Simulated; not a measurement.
# The cost of calculations on CHAlClSi

CHAlClSi (SMILES [Si]#[C][AlH][Cl]) has 5 atoms, and is taken here as neutral and with spin multiplicity 2. A run at the r²SCAN-D4/def2-SVP level (73 basis functions) needed 11 s, on 1 thread of an Arm Neoverse N1. Every run below took under a minute.

Neighbour distances: Al–Cl 2.04 Å, Si–C 1.76 Å, Al–C 1.91 Å, Al–H 1.55 Å. Single points, run with an electronic-structure code. Settings: unrestricted. Each one ran with 1 thread of an Arm Neoverse N1.

| Method | Basis | Energy (hartree) | Wall time | Notes |
| --- | --- | --- | --- | --- |
| r²SCAN-D4 | def2-SVP (73 functions) | −1030.32371 | 11 s | no search from other starts |
| HF | STO-3G (33 functions) | −1017.14348 | 2.9 s |  |

No ratio is drawn from the two times, since the runs differ in settings. ⟨S²⟩ of the unrestricted determinant reaches 1.42, against 0.75 for a pure spin state.

The r²SCAN-D4/def2-SVP run was launched with `dft run input.yaml --threads 1 --pin off --max-ram 2610MiB --events-out events.jsonl --progress --plain --runs-dir runs`.

Times are wall-clock times, each measured once on a host shared with other jobs, which makes it rough. The times of the program are those of a development build of December 2026. Unless noted, its times include a search for a lower state from other starts. The results hold for the settings shown, and need not be converged.
